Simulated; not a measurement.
# What HF and PBE0 cost for HfHBrClF3

HfHBrClF3 has 7 atoms, and is taken here as neutral and with spin multiplicity 1. A geometry optimisation at the PBE0-D4/def2-SVP level (129 basis functions) took 31 s, on 4 threads of an Arm Neoverse V2. Every run below took under a minute.

Neighbour distances at the start: Hf–Cl 2.35 Å, Hf–F 1.89 to 1.95 Å, Br–H 1.50 Å. No bond of normal length joins HfClF3 and HBr, which come within 2.12 Å. Geometry optimisation, run with an electronic-structure code. Settings: def2-SVP (129 functions); core potential. PBE0-D4 took 31 s on 4 threads of an Arm Neoverse V2. Result: energy −3381.41789 hartree, dipole 2.86 D.

Neighbour distances at the start: Hf–Cl 2.48 Å, Hf–F 1.90 Å, Br–H 1.49 Å. No bond of normal length joins HfClF3 and HBr, which come within 2.57 Å. Geometry optimisation, run with an electronic-structure code. Settings: def2-SVP (129 functions); core potential. HF took 29 s on 2 threads of an Arm Neoverse V2. Result: energy −3377.93618 hartree, dipole 2.33 D.

The PBE0-D4 run was launched with `dft run input.yaml --threads 4 --pin off --max-ram 5120MiB --backend cpu --events-out ev --progress --plain --runs-dir out`.

Each time is the wall time of a single run on a host shared with other jobs, which makes it rough. The program was a development build of December 2026, and later builds may differ in speed. Unless noted, its times include a search for a lower state from other starts. Results belong to these settings; their convergence is not shown here.
